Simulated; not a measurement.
# How long does PBE0 take for Ti6H20O22?

Ti6H20O22 has 48 atoms, and is taken here with a charge of −1 and with spin multiplicity 2. A run at the PBE0-D4/def2-SVP level (594 basis functions) finished in 15 s, on one NVIDIA H100 GPU and 2 threads of an AMD EPYC 7R13 (Zen 3), building on an earlier run. Every run below took under a minute.

Neighbour distances: Ti–Ti 3.26 to 3.80 Å, Ti–O 1.77 to 2.27 Å, Ti–H 2.32 to 2.38 Å, O–H 0.97 to 1.06 Å. Single points, computed with an electronic-structure code. Settings: def2-SVP (594 functions); unrestricted; no search from other starts; density fitting; started from an earlier run. Each one ran with one NVIDIA H100 GPU and 2 threads of an AMD EPYC 7R13 (Zen 3).
- PBE-D4: 12 s; energy −6760.55011 hartree
- PBE0-D4: 15 s; energy −6760.48161 hartree

No ratio is drawn from the two times, because of a start from an earlier run. The highest filled level lies above zero in at least one run, where the extra charge is then held only by the finite basis.

The PBE0-D4 run was launched with `dft run in.yaml --threads 2 --pin off --events-out ev --progress --plain --max-ram 32768MiB --backend cuda --devices 0, --max-vram 18GiB`.

Times are wall-clock times, each measured once on a host shared with other jobs, which makes it rough. Other jobs may have used the GPU too. The times of the program are those of a development build of December 2026. The results hold for the settings shown, and need not be converged.
